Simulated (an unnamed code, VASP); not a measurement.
# The cost of calculations on AlSi64

The system is a supercell of composition AlSi64 with a charge of +2 per cell. A run at the HSE06 level (65 atoms, 1×1×1 k mesh) needed 18 min in VASP, on one NVIDIA H100 GPU and 4 MPI ranks on an AMD EPYC 7R13 (Zen 3).

Cell: 65 atoms, edges of 10.866 Å, angles of 90°, 19.74 Å³ per atom. Single points with forces, stress and populations, computed with VASP 6.6.1. Settings: plane waves to 400 eV with PAW (Al, Si); a 1×1×1 k mesh; spin-polarised.

| Method | Largest force (eV/Å) | Net moment (μB) | Wall time | Hardware | Notes |
| --- | --- | --- | --- | --- | --- |
| PBEsol | 0.235 | 1.28 | 7.1 min | 1 MPI rank, AMD EPYC (Zen 5) |  |
| HSE06 | 0.256 | 1.01 | 18 min | 1 × NVIDIA H100 + 4 MPI ranks, AMD EPYC 7R13 (Zen 3) | PRECFOCK = Fast |

No ratio is drawn from the two times, since the runs differ in hardware. The time of HSE06 includes a first step with PBE, which took 6.0 min. A busy host probably lengthened the run of HSE06.

The cell is the same as above. Single points with forces and populations, run with the unnamed code. Settings: spin-polarised. Each run used one NVIDIA H100 GPU and 2 threads of an AMD EPYC 7R13 (Zen 3).

| Method | Basis | k mesh | Gap (eV) | Largest force (eV/Å) | Net moment (μB) | Notes |
| --- | --- | --- | --- | --- | --- | --- |
| PBEsol | PAW, 420 eV | 3×3×3 | none | 0.180 | 0.40 |  |
| r²SCAN | PAW, 500 eV | 1×1×1 shifted | 0.35 | 0.117 | 1.00 | symmetry off; also analysis of states |

Each step of the HSE06 run was launched with `mpirun -np 4 vasp_gam > vasp.out`.

Each time is the wall time of a single run on a shared host, where other jobs can slow it. Other jobs may have used the GPU too. The unnamed code was a development build of December 2026. Gaps lie between the cell's highest filled and lowest empty level on the k mesh. Results belong to these settings; their convergence is not shown here.
